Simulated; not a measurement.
# Timings for Ru3Ir: PBE and r²SCAN

The system is a crystal of composition Ru3Ir. A relaxation of cell and atoms at the r²SCAN level (8 atoms, 12×12×10 k mesh) took 2.7 min, on 4 threads of an Arm Neoverse V1. Every run below took under five minutes.

Starting cell: 8 atoms, space group P6_3/mmc, edges of 5.466, 5.466 and 4.316 Å, angles of 90°, 90° and 120°, 13.96 Å³ per atom. Relaxations of cell and atoms, computed with an electronic-structure code. Settings: a 12×12×10 k mesh; no spin polarisation.
- PBE (plane waves to 420 eV with PAW; also fields on a grid): 88 s on 1 thread of an AMD EPYC 9R45 (Zen 5); relaxed volume 13.93 Å³/atom, no gap
- r²SCAN (plane waves to 500 eV with PAW): 2.7 min on 4 threads of an Arm Neoverse V1; relaxed volume 13.65 Å³/atom, no gap

No ratio is drawn from the two times, since the runs differ in hardware and settings.

The r²SCAN run was launched with `dft run input.yaml --threads 4 --pin off --max-ram 8192MiB --backend cpu --events-out ev --progress --plain --runs-dir out`.

Times are wall-clock times, each measured once on a host shared with other jobs, which makes it rough. The program was a development build of December 2026, and later builds may differ in speed. The results hold for the settings shown, and need not be converged.
